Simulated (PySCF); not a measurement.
# What B97-2 and PBE0 cost for C7H16S

C7H16S (SMILES CCCCCCSC) has 24 atoms, and is taken here as neutral and with spin multiplicity 1. A run at the PBE0/def2-SVP level (196 basis functions) finished in 14 s in PySCF, on 1 thread of an Arm Neoverse V1. Every run below took under a minute.

Neighbour distances: C–S 1.82 Å, C–C 1.52 to 1.53 Å, C–H 1.08 to 1.09 Å. NMR calculation, computed with PySCF 2.14.0 (with in-house routines). Settings: 6-31G* (148 functions); density fitting. B97-2 took 21 s on 1 thread of an Arm Neoverse V1. Result: mean C shielding 167.4 ppm, mean H shielding 30.87 ppm, HOMO–LUMO gap 7.35 eV.

The geometry is the same as above. Single point, run with PySCF 2.14.0 (with in-house routines). Settings: def2-SVP (196 functions); density fitting. PBE0 took 14 s on 1 thread of an Arm Neoverse V1. Result: energy −673.77050 hartree, HOMO–LUMO gap 7.70 eV, dipole 1.71 D.

Times are wall-clock times, each measured once on a host shared with other jobs, which makes it rough. The results hold for the settings shown, and need not be converged.
